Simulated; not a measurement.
# Sn2H2O3Cl2: results and run times by method

Sn2H2O3Cl2 has 9 atoms, and is taken here as neutral and with spin multiplicity 1. A run at the r²SCAN-D4/def2-SVP level (140 basis functions) needed 5.7 s, on 2 threads of an Intel Xeon at 2.5 GHz (Skylake/Cascade Lake). Every run below took under ten seconds.

Neighbour distances: Sn–Cl 2.33 Å, Sn–O 2.11 to 2.38 Å, O–Cl 1.67 Å, O–H 0.96 Å. Single points, run with an electronic-structure code. Each run used 2 threads of an Intel Xeon at 2.5 GHz (Skylake/Cascade Lake).
- r²SCAN-D4 (def2-SVP, 140 functions; no search from other starts; core potential): 5.7 s; energy −1575.50974 hartree
- HF (STO-3G, 89 functions): 4.8 s; energy −13058.51096 hartree

No cost ratio is given, since the runs differ in settings.

The r²SCAN-D4/def2-SVP run was launched with `dft run input.yaml --threads 2 --pin off --max-ram 4350MiB --events-out events.jsonl --progress --plain --runs-dir runs`.

Each time is the wall time of a single run on a shared host, where other jobs can slow it. The times of the program are those of a development build of December 2026. Unless noted, its times include a search for a lower state from other starts. Results belong to these settings; their convergence is not shown here.
